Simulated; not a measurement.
# FeGa15As16: results and run times by method

The system is a supercell of composition FeGa15As16 with a charge of −1 per cell. A run at the HSE06 level (32 atoms, 1×1×1 shifted k mesh) needed 72 s, on one NVIDIA H100 GPU and 2 threads of an AMD EPYC 7R13 (Zen 3), building on an earlier run. Every run below took under five minutes.

Cell: 32 atoms, edges of 9.812 Å, angles of 109.5°, 22.72 Å³ per atom. Single points with forces, run with an electronic-structure code. Settings: a 1×1×1 shifted k mesh; spin-polarised; total moment held. Each run used one NVIDIA H100 GPU and 2 threads of an AMD EPYC 7R13 (Zen 3).
- PBE (plane waves to 550 eV with PAW (an earlier set)): 7.2 s; gap 0.20 eV, largest force 0.036 eV/Å, net moment 4.00 μB
- r²SCAN (plane waves to 500 eV with PAW (an earlier set)): 7.1 s; gap 0.79 eV, largest force 0.389 eV/Å, net moment 4.00 μB
- HSE06 (plane waves to 420 eV with PAW (an earlier set); started from an earlier run; also populations, field gradients and analysis of states): 72 s; largest force 0.724 eV/Å

No ratio to PBE is drawn for r²SCAN or HSE06, since the runs differ in settings. At one k point in this cell, the results of HSE06 may be off.

Times are wall-clock times, each measured once on a host shared with other jobs, which makes it rough. Other jobs may have used the GPU too. The times of the program are those of a development build of December 2026. With spin, its times can include a search for a lower state. Gaps lie between the cell's highest filled and lowest empty level on the k mesh. The 1×1×1 mesh is coarse, and a denser one would cost more. Some runs may not have reached the lowest state. Results belong to these settings; their convergence is not shown here.
